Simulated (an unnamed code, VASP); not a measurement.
# Zn7Al16O32 at 2 levels of theory: results, times and hardware

The system is a supercell of composition Zn7Al16O32 with a charge of −2 per cell. A run at the HSE06 level (55 atoms, 1×1×1 shifted k mesh) finished in 7.2 s in the unnamed code, on one NVIDIA GB200 GPU and 8 threads of an Arm Neoverse V2.

Cell: 55 atoms, edges of 8.091 Å, angles of 90°, 9.63 Å³ per atom. Single point with forces, populations and analysis of states, computed with the unnamed code. Settings: plane waves to 420 eV with PAW; a 1×1×1 shifted k mesh; no spin polarisation; symmetry off. HSE06 took 7.2 s on one NVIDIA GB200 GPU and 8 threads of an Arm Neoverse V2. Result: gap 6.63 eV, largest force 0.264 eV/Å.

The cell is the same as above. Single point with forces, stress and fields on a grid, computed with VASP 6.6.1. Settings: plane waves to 520 eV with PAW (Al, O, Zn); a 1×1×1 shifted k mesh; no spin polarisation; symmetry off. PBEsol result: largest force 0.080 eV/Å.

A busy host probably lengthened the run of PBEsol.

The HSE06 run was launched with `dft run in.yaml --threads 8 --pin off --max-ram 118750MiB --runs-dir r --events-out ev --progress --plain --backend cuda --devices 0, --max-vram 170GiB`.

Each time is the wall time of a single run on a shared host, where other jobs can slow it. Other jobs may have used the GPU too. The times of the unnamed code are those of a development build of December 2026. Gaps lie between the cell's highest filled and lowest empty level on the k mesh. The 1×1×1 mesh is coarse, and a denser one would cost more. The results hold for the settings shown, and need not be converged.
